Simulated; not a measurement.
# MoHOCl4F at 4 levels of theory: results, times and hardware

MoHOCl4F (SMILES [OH][Mo]([F])([Cl])([Cl])([Cl])[Cl]) has 8 atoms, and is taken here as neutral and with spin multiplicity 3, which need not be its ground state. A run at the CCSD(T)/def2-SVP level (136 basis functions) needed 6.4 min, on 2 threads of an Arm Neoverse V2.

Neighbour distances: Mo–Cl 2.25 to 2.60 Å, Mo–F 1.85 Å, Mo–O 1.81 Å, O–H 0.97 Å. Single points, computed with an electronic-structure code. Settings: unrestricted; core potential. Each run used 2 threads of an Arm Neoverse V2.
- MP2 (def2-TZVPP, 300 functions; 22 frozen orbitals): 3.7 min; energy −2082.44169 hartree, correlation energy −1.80512 hartree
- CCSD(T) (def2-SVP, 136 functions; 22 frozen orbitals): 6.4 min; energy −2081.11658 hartree, correlation energy −1.36803 hartree

No cost ratio is given, since the runs differ in settings.

Another geometry was used too. Neighbour distances: Mo–Cl 2.29 to 2.33 Å, Mo–F 1.83 Å, Mo–O 1.81 Å, O–H 0.97 Å. Single point, run with an electronic-structure code. Settings: def2-SVPD (196 functions); unrestricted; core potential. PBE0 took 40 s on 2 threads of an Arm Neoverse V2. Result: energy −2083.33197 hartree.

Another geometry was used too. Neighbour distances: Mo–Cl 2.11 to 2.67 Å, Mo–F 1.93 Å, Mo–O 1.72 Å, O–H 0.96 Å. Single point, computed with an electronic-structure code. Settings: def2-SVP (136 functions); unrestricted; no search from other starts; core potential. r²SCAN-D4 took 12 s on 2 threads of an Arm Neoverse V2. Result: energy −2083.94533 hartree.

The CCSD(T)/def2-SVP run was launched with `dft run input.yaml --threads 2 --pin off --max-ram 6090MiB --events-out events.jsonl --progress --plain --runs-dir runs`.

Times are wall-clock times, each measured once on a shared host, where other jobs can slow it. The times of the program are those of a development build of December 2026. Unless noted, its times include a search for a lower state from other starts. The results hold for the settings shown, and need not be converged.
